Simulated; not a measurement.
# CH2NNa: results and run times by method

CH2NNa has 5 atoms, and is taken here as neutral and with spin multiplicity 1. A geometry optimisation at the PBE0-D4/def2-TZVP level (106 basis functions) took 17 s, on 2 threads of an Arm Neoverse V2.

Neighbour distances at the start: Na–N 2.27 Å, C–N 1.30 Å, N–H 1.03 Å, C–H 1.13 Å. Geometry optimisation, computed with an electronic-structure code. Settings: def2-TZVP (106 functions). PBE0-D4 took 17 s on 2 threads of an Arm Neoverse V2. Result: energy −256.09785 hartree, dipole 8.37 D.

Neighbour distances at the start: Na–N 2.37 Å, C–N 1.28 Å, N–H 1.02 Å, C–H 1.11 Å. Geometry optimisation, run with an electronic-structure code. Settings: def2-SVP (53 functions). PBE-D4 took 6.5 s on 2 threads of an Arm Neoverse V2. Result: energy −255.91360 hartree, dipole 5.56 D.

The PBE0-D4/def2-TZVP run was launched with `dft run in.yaml --threads 2 --pin off --events-out ev --progress --plain --max-ram 4352MiB`.

Times are wall-clock times, each measured once on a host shared with other jobs, which makes it rough. The times of the program are those of a development build of December 2026. Unless noted, its times include a search for a lower state from other starts. Results belong to these settings; their convergence is not shown here.
